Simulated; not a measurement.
# Timings for BSnNH2Br: HF and r²SCAN

BSnNH2Br has 6 atoms, and is taken here as neutral and with spin multiplicity 2. A run at the r²SCAN-D4/def2-SVP level (96 basis functions) took 3.6 s, on 2 threads of an Intel Xeon 6975P-C (Granite Rapids). Every run below took under ten seconds.

Neighbour distances: Sn–N 2.03 Å, B–Br 1.81 Å, B–N 1.26 Å. No bond of normal length joins BSnNBr, H and H, which come within 0.87 Å. Single points, run with an electronic-structure code. Settings: unrestricted. Hardware for each run: 2 threads of an Intel Xeon 6975P-C (Granite Rapids).
- r²SCAN-D4 (def2-SVP, 96 functions; no search from other starts; core potential): 3.6 s; energy −2868.90436 hartree
- HF (STO-3G, 57 functions): 2.7 s; energy −8587.20829 hartree

No cost ratio is given, since the runs differ in settings.

The r²SCAN-D4/def2-SVP run was launched with `dft run input.yaml --threads 2 --pin off --max-ram 4350MiB --events-out events.jsonl --progress --plain --runs-dir runs`.

Times are wall-clock times, each measured once on a host shared with other jobs, which makes it rough. The times of the program are those of a development build of December 2026. Unless noted, its times include a search for a lower state from other starts. The results hold for the settings shown, and need not be converged.
